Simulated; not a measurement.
# Timings for SrHf7O15: PBE, r²SCAN and more

The system is a periodic cell of composition SrHf7O15. A relaxation of cell and atoms at the r²SCAN level (23 atoms, 2×4×4 k mesh) took 2.7 min, on 8 threads of an AMD EPYC 9R45 (Zen 5).

Starting cell: 23 atoms, space group P1, edges of 10.439, 5.005 and 5.033 Å, angles of 90°, 11.43 Å³ per atom. Relaxations of cell and atoms, run with an electronic-structure code. Settings: a 2×4×4 k mesh; no spin polarisation.
- PBE (plane waves to 420 eV with PAW (an earlier set)): 7.2 min on 8 threads of an Arm Neoverse N1; relaxed volume 12.24 Å³/atom, gap 3.96 eV
- PBEsol (plane waves to 420 eV with PAW (an earlier set)): 7.0 min on 8 threads of an Arm Neoverse N1; relaxed volume 11.79 Å³/atom, gap 3.92 eV
- r²SCAN (plane waves to 500 eV with PAW (an earlier set)): 2.7 min on 8 threads of an AMD EPYC 9R45 (Zen 5); relaxed volume 11.93 Å³/atom, gap 4.49 eV

No ratio to PBE is drawn for r²SCAN, since the runs differ in hardware and settings.

The r²SCAN run was launched with `dft run input.yaml --threads 8 --pin off --max-ram 24576MiB --backend cpu --events-out ev --progress --plain --runs-dir out`.

Each time is the wall time of a single run on a shared host, where other jobs can slow it. The program was a development build of December 2026, and later builds may differ in speed. Gaps are read on the k mesh, which can miss the band edges. The results hold for the settings shown, and need not be converged.
